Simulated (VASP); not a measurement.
# The cost of calculations on ZrSi

The system is a crystal of composition ZrSi. A run at the PBE0 level (2 atoms, 6×6×6 k mesh) needed 36 min in VASP, with 1 MPI rank on an Intel Xeon Platinum 8375C (Ice Lake).

Cell: 2 atoms, space group F-43m, edges of 4.131 Å, angles of 60°, 24.92 Å³ per atom. Single points, computed with VASP 6.6.1. Settings: a 6×6×6 k mesh; no spin polarisation.

| Method | Basis | Gap (eV) | Pressure (GPa) | Wall time | Hardware | Notes |
| --- | --- | --- | --- | --- | --- | --- |
| LDA | PAW (Si, Zr_sv), 520 eV | none | 4.2 | 13 s | 1 MPI rank, Intel Xeon Platinum 8259CL (Cascade Lake) | also fields on a grid |
| PBE0 | PAW (Si, Zr_sv), 400 eV | 0.73 | 9.7 | 36 min | 1 MPI rank, Intel Xeon Platinum 8375C (Ice Lake) |  |

No ratio is drawn from the two times, since the runs differ in hardware and settings. The time of PBE0 includes a first step with PBE, which took 7.9 s. A busy host probably lengthened the run of PBE0.

Each step of the PBE0 run was launched with `mpirun -np 1 vasp_std > vasp.out`.

Times are wall-clock times, each measured once on a shared host, where other jobs can slow it. Gaps are read on the k mesh, which can miss the band edges. The results hold for the settings shown, and need not be converged.
